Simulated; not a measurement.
Timings for In11As11H28: PBE and PBE0

In11As11H28 has 50 atoms, and is taken here with a charge of +1 and with spin multiplicity 2. A run at the PBE0-D4/def2-TZVP level (1246 basis functions) took 61 s, on one NVIDIA H100 GPU and 11 threads of an AMD EPYC 7R13 (Zen 3).

Neighbour distances: In–As 2.62 to 2.76 Å, In–H 1.74 to 1.75 Å, As–H 1.53 Å. Single points, computed with an electronic-structure code. Settings: def2-TZVP (1246 functions); unrestricted; no search from other starts; density fitting; core potential. Hardware for each run: one NVIDIA H100 GPU and 11 threads of an AMD EPYC 7R13 (Zen 3).

Method   Energy (hartree)  Wall time  Notes
PBE-D4   −26699.62431      41 s       started from an earlier run
PBE0-D4  −26700.35795      61 s

No ratio is drawn from the two times, since the runs differ in settings.

The PBE0-D4 run was launched with:
    dft run in.yaml --threads 11 --pin off --events-out ev --progress --plain --max-ram 174080MiB --backend cuda --devices 0, --max-vram 75GiB

Times are wall-clock times, each measured once on a host shared with other jobs, which makes it rough. The times of the program are those of a development build of December 2026. The results hold for the settings shown, and need not be converged.
